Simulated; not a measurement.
How long does r²SCAN take for Sc2IrCo?

The system is a crystal of composition Sc2IrCo. A relaxation of cell and atoms at the r²SCAN level (4 atoms, 12×12×12 k mesh) needed 1.8 min, on 1 thread of an Intel Xeon 6975P-C (Granite Rapids). Every run below took under five minutes.

Starting cell: 4 atoms, space group Fm-3m, edges of 4.513 Å, angles of 60°, 16.25 Å³ per atom. Relaxations of cell and atoms, run with an electronic-structure code. Further output: populations. Settings: a 12×12×12 k mesh; spin-polarised.

Method  Basis        Relaxed volume (Å³/atom)  Gap (eV)  Net moment (μB)  Wall time  Hardware
PBE     PAW, 420 eV  16.17                     none      0.29             85 s       1 thread, Arm Neoverse V2
r²SCAN  PAW, 500 eV  16.17                     none      0.36             1.8 min    1 thread, Intel Xeon 6975P-C (Granite Rapids)

No ratio is drawn from the two times, since the runs differ in hardware and settings.

The r²SCAN run was launched with:
    dft run input.yaml --threads 1 --pin off --max-ram 2560MiB --backend cpu --events-out ev --progress --plain --runs-dir out

Times are wall-clock times, each measured once on a shared host, where other jobs can slow it. The times of the program are those of a development build of December 2026. With spin, its times can include a search for a lower state. Some runs may not have reached the lowest state. The results hold for the settings shown, and need not be converged.
